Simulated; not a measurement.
# What LDA and CCSD(T) cost for C2H7BClN

C2H7BClN (SMILES CCB(N)Cl) has 12 atoms, and is taken here as neutral and with spin multiplicity 1. A run at the CCSD(T)/def2-TZVPP level (264 basis functions) needed 46 s, on 4 threads of an AMD EPYC 9R45 (Zen 5).

Neighbour distances include: B–Cl 1.79 Å, C–C 1.53 Å, B–N 1.39 Å, B–C 1.57 Å. Single points, computed with an electronic-structure code. Each one ran with 4 threads of an AMD EPYC 9R45 (Zen 5).

| Method | Basis | Energy (hartree) | Correlation energy (hartree) | HOMO–LUMO gap (eV) | Dipole (D) | Wall time | Notes |
| --- | --- | --- | --- | --- | --- | --- | --- |
| LDA | def2-TZVPP (264 functions) | −617.42677 | – | 6.31 | – | 0.55 s |  |
| revPBE-D4 | def2-TZVPP (264 functions) | −620.29990 | – | 6.45 | – | 0.80 s |  |
| B97M-V | def2-TZVPP (264 functions) | −620.29727 | – | 7.18 | – | 2.8 s |  |
| r²SCAN-D4 | def2-TZVPP (264 functions) | −620.28318 | – | 7.09 | 2.56 | 1.6 s | also forces |
| HSE06-D4 | def2-TZVPP (264 functions) | −620.04967 | – | 7.97 | – | 1.2 s |  |
| PBE0-D4 | def2-TZVPP (264 functions) | −620.06781 | – | 8.76 | – | 1.1 s |  |
| r²SCANh-D4 | def2-TZVPP (264 functions) | −620.27672 | – | 7.94 | – | 1.7 s |  |
| B2PLYP | def2-TZVPP (264 functions) | −620.13323 | – | – | – | 1.9 s | 9 frozen orbitals |
| MP2 | def2-QZVPP (508 functions) | −619.56590 | −0.91822 | – | – | 8.0 s | 9 frozen orbitals |
| RPA@PBE | def2-TZVPP (264 functions) | −619.99722 | −1.41790 | – | – | 1.9 s | 9 frozen orbitals |
| CCSD(T) | def2-TZVPP (264 functions) | −619.57023 | −0.94273 | – | – | 46 s | 9 frozen orbitals |

With matching settings and hardware, B2PLYP/def2-TZVPP took about 0.71 times as long as B97M-V/def2-TZVPP, RPA@PBE/def2-TZVPP about 0.69 times and CCSD(T)/def2-TZVPP about 17 times. A ratio under one can come from fewer iterations or a quieter host. No ratio to B97M-V/def2-TZVPP is drawn for MP2/def2-QZVPP, since the runs differ in settings.

The CCSD(T)/def2-TZVPP run was launched with `dft run in.yaml --threads 4 --pin off --events-out ev --progress --plain --max-ram 10444MiB`.

Each time is the wall time of a single run on a host shared with other jobs, which makes it rough. The times of the program are those of a development build of December 2026. Unless noted, its times include a search for a lower state from other starts. The results hold for the settings shown, and need not be converged.
